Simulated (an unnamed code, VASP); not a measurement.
# How long does HSE06 take for Hg31S32?

The system is a supercell of composition Hg31S32 with a charge of −2 per cell. A run at the HSE06 level (63 atoms, 1×1×1 shifted k mesh) needed 32 s in the unnamed code, on one NVIDIA GB200 GPU and 8 threads of an Arm Neoverse V2.

Cell: 63 atoms, edges of 11.754 Å, angles of 90°, 25.78 Å³ per atom. Single point with forces, populations and analysis of states, run with the unnamed code. Settings: plane waves to 420 eV with PAW; a 1×1×1 shifted k mesh; no spin polarisation; symmetry off. HSE06 took 32 s on one NVIDIA GB200 GPU and 8 threads of an Arm Neoverse V2. Result: gap 1.78 eV, largest force 0.126 eV/Å.

The cell is the same as above. Single point with forces and stress, computed with VASP 6.6.1. Settings: plane waves to 400 eV with PAW (Hg, S); a 1×1×1 shifted k mesh; no spin polarisation; symmetry off; PBEsol. Result: largest force 0.062 eV/Å.

A busy host probably lengthened the run of PBEsol.

The HSE06 run was launched with `dft run in.yaml --threads 8 --pin off --max-ram 118750MiB --runs-dir r --events-out ev --progress --plain --backend cuda --devices 0, --max-vram 170GiB`.

Each time is the wall time of a single run on a shared host, where other jobs can slow it. Other jobs may have used the GPU too. The times of the unnamed code are those of a development build of December 2026. Gaps lie between the cell's highest filled and lowest empty level on the k mesh. The results hold for the settings shown, and need not be converged.
